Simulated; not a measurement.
# Timings for LuNi2B2C: PBEsol and r²SCAN

The system is a periodic cell of composition LuNi2B2C. A run at the r²SCAN level (24 atoms, 4×3×3 shifted k mesh) needed 16 s, on 8 threads of an Arm Neoverse V2. Every run below took under a minute.

Cell: 24 atoms, space group I4/mmm, edges of 5.768, 6.856 and 6.856 Å, angles of 90°, 107.3° and 107.3°, 10.25 Å³ per atom. Single point with forces and stress, computed with an electronic-structure code. Settings: plane waves to 420 eV with PAW; a 4×3×3 shifted k mesh; no spin polarisation. PBEsol took 6.7 s on 8 threads of an Intel Xeon Platinum 8259CL (Cascade Lake). Result: no gap, pressure −0.1 GPa, largest force 0.007 eV/Å.

Another cell: 24 atoms, space group I4/mmm, edges of 5.805, 6.881 and 6.881 Å, angles of 90°, 107.2° and 107.2°, 10.40 Å³ per atom. Single point with forces and stress, computed with an electronic-structure code. Settings: plane waves to 500 eV with PAW; a 4×3×3 shifted k mesh; no spin polarisation. r²SCAN took 16 s on 8 threads of an Arm Neoverse V2. Result: no gap, pressure −0.1 GPa, largest force 0.031 eV/Å.

The r²SCAN run was launched with `dft run input.yaml --threads 8 --pin off --max-ram 14336MiB --backend cpu --events-out ev --progress --plain --runs-dir out`.

Each time is the wall time of a single run on a host shared with other jobs, which makes it rough. The program was a development build of December 2026, and later builds may differ in speed. The results hold for the settings shown, and need not be converged.
